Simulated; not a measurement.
# The cost of calculations on C3H5B2NS

C3H5B2NS (SMILES Bc1cnc(B)s1) has 12 atoms, and is taken here as neutral and with spin multiplicity 1. A run at the CCSD(T)/def2-SVP level (127 basis functions) took 16 s, on 2 threads of an Intel Xeon Platinum 8375C (Ice Lake). Every run below took under a minute.

Neighbour distances include: C–S 1.72 to 1.75 Å, C–N 1.34 Å, C–C 1.41 Å, B–C 1.53 to 1.54 Å. Single points, run with an electronic-structure code. Hardware for each run: 2 threads of an Intel Xeon Platinum 8375C (Ice Lake).
- MP2 (def2-TZVPP, 298 functions; 11 frozen orbitals): 11 s; energy −618.95611 hartree, correlation energy −1.04032 hartree
- CCSD(T) (def2-SVP, 127 functions; 11 frozen orbitals): 16 s; energy −618.46063 hartree, correlation energy −0.93086 hartree

No ratio is drawn from the two times, since the runs differ in settings.

Another geometry was used too. Neighbour distances include: C–S 1.73 to 1.77 Å, C–N 1.31 to 1.33 Å, C–C 1.39 Å, B–C 1.53 Å. Single point, computed with an electronic-structure code. Settings: def2-SVP (127 functions); no search from other starts. r²SCAN-D4 took 1.9 s on 2 threads of an Intel Xeon Platinum 8375C (Ice Lake). Result: energy −619.48027 hartree, HOMO–LUMO gap 2.94 eV.

The CCSD(T)/def2-SVP run was launched with `dft run input.yaml --threads 2 --pin off --max-ram 5220MiB --events-out events.jsonl --progress --plain --runs-dir runs`.

Times are wall-clock times, each measured once on a shared host, where other jobs can slow it. The times of the program are those of a development build of December 2026. Unless noted, its times include a search for a lower state from other starts. The results hold for the settings shown, and need not be converged.
